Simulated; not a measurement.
# What PBE and B3LYP cost for CH6B2O2

CH6B2O2 (SMILES BOC(B)O) has 11 atoms, and is taken here as neutral and with spin multiplicity 1. A geometry optimisation at the B3LYP-D4/6-31G level (57 basis functions) finished in 23 s, on 1 thread of an AMD EPYC 9R45 (Zen 5). Every run below took under a minute.

Neighbour distances at the start include: C–O 1.39 to 1.41 Å, B–O 1.44 Å, B–C 1.70 Å, O–H 0.99 Å. Geometry optimisations, computed with an electronic-structure code.
- PBE-D4 (def2-SVP, 100 functions): 49 s on 4 threads of an Arm Neoverse V1; energy −241.36575 hartree, dipole 4.77 D
- B3LYP-D4 (6-31G, 57 functions; no search from other starts): 23 s on 1 thread of an AMD EPYC 9R45 (Zen 5); energy −241.78543 hartree, dipole 2.30 D

No cost ratio is given, since the runs differ in hardware and settings.

The B3LYP-D4/6-31G run was launched with `dft run input.yaml --threads 1 --pin off --max-ram 2048MiB --backend cpu --events-out ev --progress --plain --runs-dir out`.

Times are wall-clock times, each measured once on a shared host, where other jobs can slow it. The program was a development build of December 2026, and later builds may differ in speed. Unless noted, its times include a search for a lower state from other starts. The results hold for the settings shown, and need not be converged.
